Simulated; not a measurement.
# C2SeTe: results and run times by method

C2SeTe (SMILES [Se]=C=C=[Te]) has 4 atoms, and is taken here as neutral and with spin multiplicity 1. A run at the CCSD(T)/def2-TZVPP level (160 basis functions) finished in 70 s, on 2 threads of an Arm Neoverse V1. Every run below took under five minutes.

Neighbour distances: C–Te 1.95 Å, C–Se 1.74 Å, C–C 1.28 Å. Single points, run with an electronic-structure code. Settings: core potential. Hardware for each run: 2 threads of an Arm Neoverse V1.

| Method | Basis | Energy (hartree) | Correlation energy (hartree) | HOMO–LUMO gap (eV) | Dipole (D) | Wall time | Notes |
| --- | --- | --- | --- | --- | --- | --- | --- |
| PBE0 | def2-TZVPD (190 functions) | −2745.34711 | – | 1.10 | 1.07 | 11 s | also forces |
| CCSD(T) | def2-TZVPP (160 functions) | −2743.53704 | −1.05263 | – | – | 70 s | 15 frozen orbitals |

No cost ratio is given, since the runs differ in settings.

Another geometry was used too. Neighbour distances: C–Te 1.96 Å, C–Se 1.73 Å, C–C 1.24 Å. Single point, computed with an electronic-structure code. Settings: def2-SVP (86 functions); no search from other starts; core potential. r²SCAN-D4 took 33 s on 2 threads of an Arm Neoverse V1. Result: energy −2745.38476 hartree.

The CCSD(T)/def2-TZVPP run was launched with `dft run input.yaml --threads 2 --pin off --max-ram 4350MiB --events-out events.jsonl --progress --plain --runs-dir runs`.

Each time is the wall time of a single run on a shared host, where other jobs can slow it. The times of the program are those of a development build of December 2026. Unless noted, its times include a search for a lower state from other starts. The results hold for the settings shown, and need not be converged.
